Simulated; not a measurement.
# CHGeZn at 2 levels of theory: results, times and hardware

CHGeZn (SMILES [CH]#[Ge][Zn]) has 4 atoms, and is taken here as neutral and with spin multiplicity 2. A run at the r²SCAN-D4/def2-SVP level (82 basis functions) needed 6.3 s, on 1 thread of an Arm Neoverse V1. Every run below took under a minute.

Neighbour distances: Zn–Ge 2.49 Å, Ge–C 1.76 Å, C–H 1.08 Å. Single points, run with an electronic-structure code. Settings: unrestricted. Each one ran with 1 thread of an Arm Neoverse V1.

| Method | Basis | Energy (hartree) | Wall time | Notes |
| --- | --- | --- | --- | --- |
| r²SCAN-D4 | def2-SVP (82 functions) | −3894.40620 | 6.3 s | no search from other starts |
| HF | STO-3G (42 functions) | −3847.09022 | 41 s |  |

No ratio is drawn from the two times, since the runs differ in settings. ⟨S²⟩ of the unrestricted determinant reaches 2.70, against 0.75 for a pure spin state.

The r²SCAN-D4/def2-SVP run was launched with `dft run input.yaml --threads 1 --pin off --max-ram 2610MiB --events-out events.jsonl --progress --plain --runs-dir runs`.

Times are wall-clock times, each measured once on a shared host, where other jobs can slow it. The times of the program are those of a development build of December 2026. Unless noted, its times include a search for a lower state from other starts. The results hold for the settings shown, and need not be converged.
